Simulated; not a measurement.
Timings for C3H4OS: r²SCAN50 and B2GP-PLYP

C3H4OS (SMILES C=CC(O)=S) has 9 atoms, and is taken here as neutral and with spin multiplicity 3, which need not be its ground state. A run at the B2GP-PLYP/6-31G level (57 basis functions) finished in 9.5 s, on 2 threads of an Arm Neoverse V2.

Neighbour distances include: C–S 1.63 Å, C–O 1.33 Å, C–C 1.33 to 1.46 Å, O–H 0.97 Å. Single points, computed with an electronic-structure code. Settings: unrestricted. Each run used 2 threads of an Arm Neoverse V2.

Method       Basis                       Energy (hartree)  Wall time  Notes
r²SCAN50-D4  def2-mTZVP (115 functions)  −589.89750        10 s
B2GP-PLYP    6-31G (57 functions)        −589.34221        9.5 s      9 frozen orbitals; also forces

No ratio is drawn from the two times, since the runs differ in settings.

The B2GP-PLYP/6-31G run was launched with:
    dft run in.yaml --threads 2 --pin off --events-out ev --progress --plain --max-ram 4352MiB

Times are wall-clock times, each measured once on a shared host, where other jobs can slow it. The program was a development build of December 2026, and later builds may differ in speed. Unless noted, its times include a search for a lower state from other starts. Results belong to these settings; their convergence is not shown here.
